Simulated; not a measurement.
# The cost of calculations on PHTeS

PHTeS (SMILES P#[Te]S) has 4 atoms, and is taken here as neutral and with spin multiplicity 1. A run at the r²SCAN-D4/def2-SVP level (67 basis functions) finished in 1.1 s, on 2 threads of an Arm Neoverse V1.

Neighbour distances: Te–S 2.50 Å, P–Te 2.27 Å, S–H 1.32 Å. Single points, computed with an electronic-structure code. Each one ran with 2 threads of an Arm Neoverse V1.

| Method | Basis | Energy (hartree) | Wall time | Notes |
| --- | --- | --- | --- | --- |
| r²SCAN-D4 | def2-SVP (67 functions) | −1007.96113 | 1.1 s | no search from other starts; core potential |
| HF | STO-3G (46 functions) | −7277.73582 | 0.44 s |  |

No ratio is drawn from the two times, since the runs differ in settings.

The r²SCAN-D4/def2-SVP run was launched with `dft run input.yaml --threads 2 --pin off --max-ram 4350MiB --events-out events.jsonl --progress --plain --runs-dir runs`.

Each time is the wall time of a single run on a host shared with other jobs, which makes it rough. The times of the program are those of a development build of December 2026. Unless noted, its times include a search for a lower state from other starts. Results belong to these settings; their convergence is not shown here.
